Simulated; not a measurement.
# Timings for Mn2Cu: PBE, PBE0 and more

Mn2Cu has 3 atoms, and is taken here as neutral and with spin multiplicity 10, which need not be its ground state. A run at the PBE0-D4/def2-TZVPD level (144 basis functions) took 9.0 s, on 4 threads of an Arm Neoverse V2.

Neighbour distances: Mn–Cu 2.42 to 2.43 Å, Mn–Mn 2.77 Å. Single points, run with an electronic-structure code. Settings: def2-TZVPD (144 functions); unrestricted; no search from other starts. Each run used 4 threads of an Arm Neoverse V2.
- PBE-D4 (started from an earlier run): 12 s; energy −3941.79662 hartree
- r²SCAN-D4 (started from an earlier run): 25 s; energy −3942.44796 hartree
- PBE0-D4: 9.0 s; energy −3941.82324 hartree

No ratio to PBE-D4 is drawn for r²SCAN-D4 or PBE0-D4, because of different settings or a start from an earlier run. ⟨S²⟩ of the unrestricted determinant reaches 25.43, against 24.75 for a pure spin state.

The PBE0-D4 run was launched with `dft run in.yaml --threads 4 --pin off --events-out ev --progress --plain --max-ram 3916MiB`.

Times are wall-clock times, each measured once on a host shared with other jobs, which makes it rough. The times of the program are those of a development build of December 2026. Results belong to these settings; their convergence is not shown here.
